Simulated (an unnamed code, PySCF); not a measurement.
# Timings for C2H6N: PBE, CCSD(T) and more

C2H6N has 9 atoms, and is taken here with a charge of +1 and with spin multiplicity 1. A run at the CCSD(T)/def2-TZVPP level (177 basis functions) needed 26 s in the unnamed code, on 2 threads of an Arm Neoverse V1.

Neighbour distances: C–N 1.28 Å, C–C 1.46 Å, N–H 1.01 to 1.02 Å, C–H 1.09 to 1.10 Å. The geometry need not be a minimum. Single points, run with the unnamed code. Settings: def2-TZVPP (177 functions). Hardware for each run: 2 threads of an Arm Neoverse V1.

| Method | Energy (hartree) | Correlation energy (hartree) | HOMO–LUMO gap (eV) | Wall time | Notes |
| --- | --- | --- | --- | --- | --- |
| PBE-D4 | −134.19205 | – | – | 1.4 s |  |
| r²SCAN-D4 | −134.28587 | – | – | 2.8 s |  |
| B3LYP-D4 | −134.38008 | – | – | 1.8 s |  |
| PBE0-D4 | −134.20759 | – | 8.79 | 1.9 s |  |
| ωB97M-V | −134.29638 | – | – | 6.0 s |  |
| CCSD(T) | −134.08344 | −0.58214 | – | 26 s | 3 frozen orbitals |

At the same numerical settings on the same kind of machine, r²SCAN-D4 took about 2.0 times as long as PBE-D4, ωB97M-V about 4.3 times and CCSD(T) about 18 times.

Another geometry was used too. Neighbour distances: C–N 1.40 Å, C–C 1.48 Å, N–H 1.01 Å, C–H 1.08 to 1.10 Å. Single point, run with PySCF 2.14.0. Settings: STO-3G (21 functions); density fitting with cc-pvdz-jkfit; RPA@B1B95 (3 frozen orbitals) on 1 thread of an Intel Xeon Platinum 8488C (Sapphire Rapids). Result: energy −132.09316 hartree.

The CCSD(T)/def2-TZVPP run was launched with `dft run in.yaml --threads 2 --pin off --events-out ev --progress --plain --max-ram 4352MiB`.

Each time is the wall time of a single run on a host shared with other jobs, which makes it rough. The times of the unnamed code are those of a development build of December 2026. Unless noted, its times include a search for a lower state from other starts. The results hold for the settings shown, and need not be converged.
